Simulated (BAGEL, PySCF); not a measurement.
# What HF and M06-2X cost for C2H4FO

C2H4FO (SMILES CO[CH]F) has 8 atoms, and is taken here as neutral and with spin multiplicity 2. A run at the M06-2X/def2-TZVP level (148 basis functions) needed 20 s in PySCF, on 1 thread of an Arm Neoverse V1. Every run below took under a minute.

Neighbour distances: C–F 1.34 Å, C–O 1.33 to 1.41 Å, C–H 1.10 Å. Single point, run with PySCF 2.14.0 (with in-house routines). Settings: def2-TZVP (148 functions); unrestricted; density fitting. M06-2X took 20 s on 1 thread of an Arm Neoverse V1. Result: energy −253.60967 hartree, dipole 1.06 D.

Another geometry was used too. Neighbour distances: C–F 1.51 Å, C–O 1.38 to 1.48 Å, C–H 1.10 to 1.13 Å. Single point, run with BAGEL 1.2.2. Settings: cc-pVDZ (76 functions); restricted open-shell; density fitting with qzvpp-jkfit. HF took 3.0 s on 1 thread of an Intel Xeon Platinum 8259CL (Cascade Lake). Result: energy −252.25877 hartree, dipole 2.17 D.

Times are wall-clock times, each measured once on a host shared with other jobs, which makes it rough. The results hold for the settings shown, and need not be converged.
